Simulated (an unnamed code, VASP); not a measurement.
# The cost of calculations on Ga16NO23

The system is a supercell of composition Ga16NO23 with a charge of −1 per cell. A run at the HSE06 level (40 atoms, 1×1×1 shifted k mesh) finished in 16 s in the unnamed code, on 8 threads of an AMD EPYC 9R45 (Zen 5), building on an earlier run.

Cell: 40 atoms, edges of 5.399, 10.798 and 10.798 Å, angles of 55.9°, 10.06 Å³ per atom. Single points with forces, run with the unnamed code. Settings: a 1×1×1 shifted k mesh; no spin polarisation. Hardware for each run: 8 threads of an AMD EPYC 9R45 (Zen 5).

| Method | Basis | Gap (eV) | Largest force (eV/Å) | Wall time | Notes |
| --- | --- | --- | --- | --- | --- |
| PBE | PAW (an earlier set), 550 eV | 2.92 | 0.011 | 2.2 s |  |
| r²SCAN | PAW (an earlier set), 500 eV | 3.44 | 0.099 | 2.7 s |  |
| HSE06 | PAW (an earlier set), 420 eV | 4.47 | 0.124 | 16 s | started from an earlier run; also populations and analysis of states |

No ratio to PBE is drawn for r²SCAN or HSE06, since the runs differ in settings. At one k point in this cell, the results of HSE06 may be off.

The cell is the same as above. Single points with forces and stress, computed with VASP 6.6.1. Settings: plane waves to 520 eV with PAW (Ga_d, N, O); no spin polarisation.

| Method | k mesh | Largest force (eV/Å) | Hardware | Notes |
| --- | --- | --- | --- | --- |
| PBE | 1×1×1 | 0.812 | 1 MPI rank, AMD EPYC (Zen 5) | also fields on a grid |
| r²SCAN | 1×1×1 shifted | 0.101 | 1 MPI rank, Intel Xeon Platinum 8559C (Emerald Rapids) |  |
| HSE06 | 1×1×1 shifted | 0.139 | 1 MPI rank, AMD EPYC (Zen 5) | PRECFOCK = Fast; symmetry off |

The HSE06 (unnamed code) run was launched with `dft run input.yaml --threads 8 --pin off --max-ram 18841MiB --backend cpu --events-out ev --progress --plain --runs-dir out`.

Times are wall-clock times, each measured once on a shared host, where other jobs can slow it. The times of the unnamed code are those of a development build of December 2026. Gaps lie between the cell's highest filled and lowest empty level on the k mesh. The 1×1×1 mesh is coarse, and a denser one would cost more. The results hold for the settings shown, and need not be converged.
